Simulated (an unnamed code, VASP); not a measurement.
# EuGaAl3 at 2 levels of theory: results, times and hardware

The system is a crystal of composition EuGaAl3. A relaxation of cell and atoms at the r²SCAN level (10 atoms, 10×10×4 k mesh) took 76 s in the unnamed code, on 8 threads of an Intel Xeon 6975P-C (Granite Rapids).

Starting cell: 10 atoms, space group P4/mmm, edges of 4.292, 4.292 and 11.074 Å, angles of 90°, 20.40 Å³ per atom. Relaxation of cell and atoms, computed with the unnamed code. Further output: populations. Settings: plane waves to 500 eV with PAW; a 10×10×4 k mesh; spin-polarised. r²SCAN took 76 s on 8 threads of an Intel Xeon 6975P-C (Granite Rapids). Result: relaxed volume 20.47 Å³/atom, no gap, net moment 14.12 μB.

The cell is the same as at the start above. Single point with forces, stress, populations and fields on a grid, computed with VASP 6.6.1. Settings: plane waves to 600 eV with PAW (Al, Eu, Ga_d); a 10×10×4 k mesh; spin-polarised; PBEsol+U (U = 6 eV on Eu). Result: no gap, pressure 0.2 GPa, largest force 0.014 eV/Å, net moment 14.17 μB.

The r²SCAN run was launched with `dft run input.yaml --threads 8 --pin off --max-ram 32768MiB --backend cpu --events-out ev --progress --plain --runs-dir out`.

Times are wall-clock times, each measured once on a host shared with other jobs, which makes it rough. The times of the unnamed code are those of a development build of December 2026. With spin, its times can include a search for a lower state. Some runs may not have reached the lowest state. The results hold for the settings shown, and need not be converged.
